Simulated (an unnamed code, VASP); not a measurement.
Ti2SiN4: results and run times by method

The system is a crystal of composition Ti2SiN4. A relaxation of cell and atoms at the r²SCAN+rVV10 level (7 atoms, 6×6×8 k mesh) finished in 37 min in VASP, with 1 MPI rank on an AMD EPYC (Zen 5).

Starting cell: 7 atoms, space group P4/mmm, edges of 4.977, 4.977 and 2.753 Å, angles of 90°, 9.74 Å³ per atom. Relaxation of cell and atoms, run with VASP 6.6.1. Settings: plane waves to 660 eV with PAW (N, Si, Ti_sv); a 6×6×8 k mesh; no spin polarisation. r²SCAN+rVV10 took 37 min with 1 MPI rank on an AMD EPYC (Zen 5). Result: relaxed volume 9.94 Å³/atom, no gap.

The time of r²SCAN+rVV10 includes a first relaxation with PBE, which took 5.5 min.

Starting cell: 7 atoms, space group P4/mmm, edges of 5.311, 5.311 and 3.083 Å, angles of 90°, 12.42 Å³ per atom. Relaxation of cell and atoms, computed with the unnamed code. Settings: plane waves to 420 eV with PAW; a 4×4×8 k mesh; no spin polarisation; PBEsol. Result: relaxed volume 9.74 Å³/atom, no gap.

Each step of the r²SCAN+rVV10 run was launched with:
    mpirun -np 1 vasp_std > vasp.out

Times are wall-clock times, each measured once on a host shared with other jobs, which makes it rough. The unnamed code was a development build of December 2026. The results hold for the settings shown, and need not be converged.
